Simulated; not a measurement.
# GePNH6F at 4 levels of theory: results, times and hardware

GePNH6F (SMILES [NH3+][GeH]([F])[PH2]) has 10 atoms, and is taken here with a charge of +1 and with spin multiplicity 1. A run at the CCSD(T)/def2-SVP level (108 basis functions) finished in 6.0 s, on 2 threads of an Intel Xeon 6975P-C (Granite Rapids). Every run below took under ten seconds.

Neighbour distances include: Ge–P 2.29 Å, Ge–F 1.73 Å, Ge–N 2.03 Å, Ge–H 1.53 Å. Single points, run with an electronic-structure code. Each run used 2 threads of an Intel Xeon 6975P-C (Granite Rapids).

| Method | Basis | Energy (hartree) | Correlation energy (hartree) | HOMO–LUMO gap (eV) | Wall time | Notes |
| --- | --- | --- | --- | --- | --- | --- |
| PBE0 | def2-TZVPD (228 functions) | −2575.90127 | – | 7.27 | 4.8 s | also forces |
| MP2 | def2-TZVPP (236 functions) | −2574.27829 | −0.87377 | – | 3.6 s | 16 frozen orbitals |
| CCSD(T) | def2-SVP (108 functions) | −2573.58672 | −0.76551 | – | 6.0 s | 16 frozen orbitals |

No ratio to PBE0/def2-TZVPD is drawn for MP2/def2-TZVPP or CCSD(T)/def2-SVP, since the runs differ in settings.

Another geometry was used too. Neighbour distances include: Ge–P 2.33 Å, Ge–F 1.75 Å, Ge–N 2.15 Å, Ge–H 1.54 Å. Single point, computed with an electronic-structure code. Settings: def2-SVP (108 functions); no search from other starts. r²SCAN-D4 took 0.98 s on 2 threads of an Intel Xeon 6975P-C (Granite Rapids). Result: energy −2575.76366 hartree, HOMO–LUMO gap 5.13 eV.

The CCSD(T)/def2-SVP run was launched with `dft run input.yaml --threads 2 --pin off --max-ram 4350MiB --events-out events.jsonl --progress --plain --runs-dir runs`.

Times are wall-clock times, each measured once on a shared host, where other jobs can slow it. The program was a development build of December 2026, and later builds may differ in speed. Unless noted, its times include a search for a lower state from other starts. The results hold for the settings shown, and need not be converged.
